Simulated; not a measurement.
# What HF and r²SCAN cost for CH5FSi2

CH5FSi2 (SMILES F[SiH2][CH][SiH2+]) has 9 atoms, and is taken here with a charge of +1 and with spin multiplicity 2. A run at the r²SCAN-D4/def2-SVP level (89 basis functions) took 4.8 s, on 1 thread of an Intel Xeon Platinum 8259CL (Cascade Lake). Every run below took under ten seconds.

Neighbour distances: Si–F 1.59 Å, Si–C 1.82 to 1.91 Å, Si–H 1.45 to 1.46 Å, C–H 1.09 Å. Single points, run with an electronic-structure code. Settings: unrestricted. Hardware for each run: 1 thread of an Intel Xeon Platinum 8259CL (Cascade Lake).
- r²SCAN-D4 (def2-SVP, 89 functions; no search from other starts): 4.8 s; energy −719.20779 hartree
- HF (STO-3G, 33 functions): 0.40 s; energy −709.32948 hartree

No ratio is drawn from the two times, since the runs differ in settings.

The r²SCAN-D4/def2-SVP run was launched with `dft run input.yaml --threads 1 --pin off --max-ram 2610MiB --events-out events.jsonl --progress --plain --runs-dir runs`.

Each time is the wall time of a single run on a shared host, where other jobs can slow it. The program was a development build of December 2026, and later builds may differ in speed. Unless noted, its times include a search for a lower state from other starts. Results belong to these settings; their convergence is not shown here.
